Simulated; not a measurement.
Timings for C2H3F2NSi: LDA, CCSD(T) and more

C2H3F2NSi (SMILES C[Si](F)(F)C#N) has 9 atoms, and is taken here as neutral and with spin multiplicity 1. A run at the CCSD(T)/def2-TZVPP level (239 basis functions) needed 1.9 min, on 4 threads of an Arm Neoverse V2.

Neighbour distances: Si–F 1.58 Å, Si–C 1.83 to 1.85 Å, C–N 1.15 Å, C–H 1.09 Å. Single points, computed with an electronic-structure code. Hardware for each run: 4 threads of an Arm Neoverse V2.

Method      Basis                       Energy (hartree)  Correlation energy (hartree)  HOMO–LUMO gap (eV)  Dipole (D)  Wall time  Notes
LDA         def2-TZVPP (239 functions)  −618.65628        –                             6.62                –           0.90 s
revPBE-D4   def2-TZVPP (239 functions)  −622.09679        –                             6.81                –           1.4 s
B97M-V      def2-TZVPP (239 functions)  −622.10124        –                             7.54                –           6.0 s
r²SCAN-D4   def2-TZVPP (239 functions)  −622.07028        –                             7.40                3.63        3.4 s      also forces
HSE06-D4    def2-TZVPP (239 functions)  −621.76002        –                             8.57                –           2.2 s
PBE0-D4     def2-TZVPP (239 functions)  −621.78196        –                             9.36                –           1.9 s
r²SCAN0-D4  def2-TZVPP (239 functions)  −622.02121        –                             9.71                –           3.4 s
PBE-QIDH    def2-TZVPP (239 functions)  −621.65483        –                             –                   –           3.9 s      10 frozen orbitals
MP2         def2-QZVPP (445 functions)  −621.29641        −1.20783                      –                   –           13 s       10 frozen orbitals
RPA@PBE     def2-TZVPP (239 functions)  −621.72000        −1.72388                      –                   –           3.5 s      10 frozen orbitals
CCSD(T)     def2-TZVPP (239 functions)  −621.24197        −1.17792                      –                   –           1.9 min    10 frozen orbitals

At the same numerical settings on the same kind of machine, PBE-QIDH/def2-TZVPP took about 2.7 times as long as revPBE-D4/def2-TZVPP, RPA@PBE/def2-TZVPP about 2.4 times and CCSD(T)/def2-TZVPP about 79 times. No ratio to revPBE-D4/def2-TZVPP is drawn for r²SCAN-D4/def2-TZVPP or MP2/def2-QZVPP, since the runs differ in settings.

The CCSD(T)/def2-TZVPP run was launched with:
    dft run in.yaml --threads 4 --pin off --events-out ev --progress --plain --max-ram 10444MiB

Times are wall-clock times, each measured once on a shared host, where other jobs can slow it. The program was a development build of December 2026, and later builds may differ in speed. Unless noted, its times include a search for a lower state from other starts. Results belong to these settings; their convergence is not shown here.
